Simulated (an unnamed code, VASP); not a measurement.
# How long does HSE06 take for Ti3Hg?

The system is a crystal of composition Ti3Hg. A run at the HSE06 level (4 atoms, 3×3×3 k mesh) finished in 11 min in VASP, with 1 MPI rank on an AMD EPYC 9R14 (Zen 4).

Cell: 4 atoms, space group Pm-3m, edges of 4.185 Å, angles of 90°, 18.33 Å³ per atom. Single point with fields on a grid, computed with VASP 6.6.1. Settings: plane waves to 400 eV with PAW (Hg, Ti_sv); a 3×3×3 k mesh; no spin polarisation. HSE06 took 11 min with 1 MPI rank on an AMD EPYC 9R14 (Zen 4). Result: no gap, pressure −6.8 GPa.

The time of HSE06 includes a first step with PBE, which took 6.1 s.

Starting cell: 4 atoms, space group Pm-3m, edges of 4.161 Å, angles of 90°, 18.01 Å³ per atom. Relaxation of cell and atoms, computed with the unnamed code. Further output: DOS, Bader charges, populations and fields on a grid. Settings: plane waves to 420 eV with PAW; an 8×8×8 k mesh; no spin polarisation; started from an earlier run; PBE. Result: relaxed volume 17.73 Å³/atom, no gap.

Each step of the HSE06 run was launched with `mpirun -np 1 vasp_std > vasp.out`.

Each time is the wall time of a single run on a shared host, where other jobs can slow it. The 3×3×3 mesh is coarse, and a denser one would cost more. Results belong to these settings; their convergence is not shown here.
